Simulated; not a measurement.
# Ta3W2 at 2 levels of theory: results, times and hardware

The system is a crystal of composition Ta3W2. A run at the r²SCAN level (5 atoms, 14×14×14 k mesh) finished in 3.9 min, on 1 thread of an Intel Xeon 6975P-C (Granite Rapids).

Cell: 5 atoms, space group Fmmm, edges of 11.655, 11.535 and 2.838 Å, angles of 85.4°, 80.6° and 14°, 17.27 Å³ per atom. Single points with forces and stress, run with an electronic-structure code. Settings: no spin polarisation. Each run used 1 thread of an Intel Xeon 6975P-C (Granite Rapids).

| Method | Basis | k mesh | Gap (eV) | Pressure (GPa) | Largest force (eV/Å) | Wall time | Notes |
| --- | --- | --- | --- | --- | --- | --- | --- |
| PBE | PAW, 420 eV | 6×6×6 | none | 0.9 | 0.129 | 4.0 s |  |
| r²SCAN | PAW, 500 eV | 14×14×14 | none | −3.3 | 0.061 | 3.9 min | also bands on a path, DOS, Bader charges, populations and fields on a grid |

No ratio is drawn from the two times, since the runs differ in settings.

The r²SCAN run was launched with `dft run input.yaml --threads 1 --pin off --max-ram 3072MiB --backend cpu --events-out ev --progress --plain --runs-dir out`.

Each time is the wall time of a single run on a host shared with other jobs, which makes it rough. The times of the program are those of a development build of December 2026. The results hold for the settings shown, and need not be converged.
